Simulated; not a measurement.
# C2H4BClF at 2 levels of theory: results, times and hardware

C2H4BClF (SMILES C[C+](Cl)BF) has 9 atoms, and is taken here with a charge of +1 and with spin multiplicity 1. A run at the r²SCAN-D4/def2-SVP level (94 basis functions) took 4.2 s, on 2 threads of an Intel Xeon at 2.5 GHz (Skylake/Cascade Lake). Every run below took under ten seconds.

Neighbour distances include: C–Cl 1.63 Å, B–F 1.29 Å, C–C 1.44 Å, B–C 1.63 Å. Single points, computed with an electronic-structure code. Each one ran with 2 threads of an Intel Xeon at 2.5 GHz (Skylake/Cascade Lake).
- r²SCAN-D4 (def2-SVP, 94 functions; no search from other starts): 4.2 s; energy −662.78019 hartree
- HF (STO-3G, 33 functions): 0.97 s; energy −653.89186 hartree

No cost ratio is given, since the runs differ in settings.

The r²SCAN-D4/def2-SVP run was launched with `dft run input.yaml --threads 2 --pin off --max-ram 4350MiB --events-out events.jsonl --progress --plain --runs-dir runs`.

Times are wall-clock times, each measured once on a host shared with other jobs, which makes it rough. The program was a development build of December 2026, and later builds may differ in speed. Unless noted, its times include a search for a lower state from other starts. The results hold for the settings shown, and need not be converged.
